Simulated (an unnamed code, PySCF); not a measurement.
# The cost of calculations on C3H11NOSi

C3H11NOSi (SMILES CCN[SiH2]OC) has 17 atoms, and is taken here as neutral and with spin multiplicity 1.

Neighbour distances include: Si–O 1.62 Å, Si–N 1.72 Å, C–O 1.39 Å, C–N 1.45 Å. Single points, run with the unnamed code. Each one ran with 4 threads of an Arm Neoverse V1.
- r²SCAN-D4 (def2-SVP, 143 functions; no search from other starts): 1.9 s; energy −539.99701 hartree
- HF (STO-3G, 45 functions): 0.18 s; energy −531.84228 hartree

No ratio is drawn from the two times, since the runs differ in settings.

Another geometry was used too. Neighbour distances include: Si–O 1.62 Å, Si–N 1.72 Å, C–O 1.39 Å, C–N 1.44 Å. NMR calculation with field gradients, run with PySCF 2.14.0 (with in-house routines). Settings: pcSseg-1 (164 functions); density fitting; PBE0. Result: mean C shielding 149.6 ppm, mean H shielding 28.95 ppm, HOMO–LUMO gap 7.75 eV.

The r²SCAN-D4/def2-SVP run was launched with `dft run input.yaml --threads 4 --pin off --max-ram 7830MiB --events-out events.jsonl --progress --plain --runs-dir runs`.

Times are wall-clock times, each measured once on a host shared with other jobs, which makes it rough. The times of the unnamed code are those of a development build of December 2026. Unless noted, its times include a search for a lower state from other starts. Results belong to these settings; their convergence is not shown here.
